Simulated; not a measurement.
What LDA and r²SCAN cost for Pt2BiSb

The system is a crystal of composition Pt2BiSb. A relaxation at fixed volume at the r²SCAN level (4 atoms, 8×8×6 k mesh) needed 47 s, on 4 threads of an AMD EPYC 7R43 (Zen 3). Every run below took under a minute.

Starting cell: 4 atoms, space group P-6m2, edges of 4.276, 4.276 and 5.553 Å, angles of 90°, 90° and 120°, 21.98 Å³ per atom. Relaxations at fixed volume, computed with an electronic-structure code. Settings: an 8×8×6 k mesh; no spin polarisation. Each one ran with 4 threads of an AMD EPYC 7R43 (Zen 3).

Method  Basis        Gap (eV)  Wall time
LDA     PAW, 420 eV  none      14 s
BLYP    PAW, 420 eV  none      21 s
r²SCAN  PAW, 500 eV  none      47 s

No ratio to LDA is drawn for r²SCAN, since the runs differ in settings.

The r²SCAN run was launched with:
    dft run input.yaml --threads 4 --pin off --max-ram 8192MiB --backend cpu --events-out ev --progress --plain --runs-dir out

Each time is the wall time of a single run on a host shared with other jobs, which makes it rough. The program was a development build of December 2026, and later builds may differ in speed. Results belong to these settings; their convergence is not shown here.
